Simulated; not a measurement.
# C2H8AlSi at 2 levels of theory: results, times and hardware

C2H8AlSi has 12 atoms, and is taken here with a charge of +1 and with spin multiplicity 1. A run at the r²SCAN-D4/def2-SVP level (104 basis functions) needed 2.2 s, on 2 threads of an Arm Neoverse V1. Every run below took under ten seconds.

Neighbour distances include: Si–C 1.87 Å, C–C 1.34 Å, Si–H 1.46 Å, Al–H 1.54 to 1.66 Å. No bond of normal length joins C2H5Si and AlH3, which come within 2.10 Å. Single points, computed with an electronic-structure code. Hardware for each run: 2 threads of an Arm Neoverse V1.
- r²SCAN-D4 (def2-SVP, 104 functions; no search from other starts): 2.2 s; energy −612.24748 hartree
- HF (STO-3G, 36 functions): 0.16 s; energy −603.81017 hartree

No cost ratio is given, since the runs differ in settings.

The r²SCAN-D4/def2-SVP run was launched with `dft run input.yaml --threads 2 --pin off --max-ram 4350MiB --events-out events.jsonl --progress --plain --runs-dir runs`.

Each time is the wall time of a single run on a host shared with other jobs, which makes it rough. The program was a development build of December 2026, and later builds may differ in speed. Unless noted, its times include a search for a lower state from other starts. Results belong to these settings; their convergence is not shown here.
